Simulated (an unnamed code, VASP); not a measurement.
# MnSbSe2Br: PBE and r²SCAN

The system is a crystal of composition MnSbSe2Br. A run at the r²SCAN level (10 atoms, 5×5×2 k mesh) took 62 s in the unnamed code, on 1 thread of an Intel Xeon Platinum 8375C (Ice Lake).

Cell: 10 atoms, space group C2/m, edges of 3.877, 6.684 and 9.706 Å, angles of 88.8°, 90° and 106.9°, 24.06 Å³ per atom. Single point with forces and stress, computed with the unnamed code. Settings: plane waves to 500 eV with PAW; a 5×5×2 k mesh; no spin polarisation. r²SCAN took 62 s on 1 thread of an Intel Xeon Platinum 8375C (Ice Lake). Result: no gap, pressure −1.3 GPa, largest force 1.800 eV/Å.

The forces show that the atoms are well away from equilibrium.

Another cell: 10 atoms, space group C2/m, edges of 3.956, 6.802 and 9.848 Å, angles of 89°, 90° and 106.9°, 25.35 Å³ per atom. Single point with forces, stress and fields on a grid, computed with VASP 6.6.1. Settings: plane waves to 500 eV with PAW (Br, Mn_pv, Sb, Se); a 7×7×3 k mesh; no spin polarisation; PBE. Result: no gap, pressure −3.1 GPa, largest force 1.751 eV/Å.

The forces show that the atoms are well away from equilibrium.

The r²SCAN run was launched with `dft run input.yaml --threads 1 --pin off --max-ram 2560MiB --backend cpu --events-out ev --progress --plain --runs-dir out`.

Each time is the wall time of a single run on a host shared with other jobs, which makes it rough. The times of the unnamed code are those of a development build of December 2026. Results belong to these settings; their convergence is not shown here.
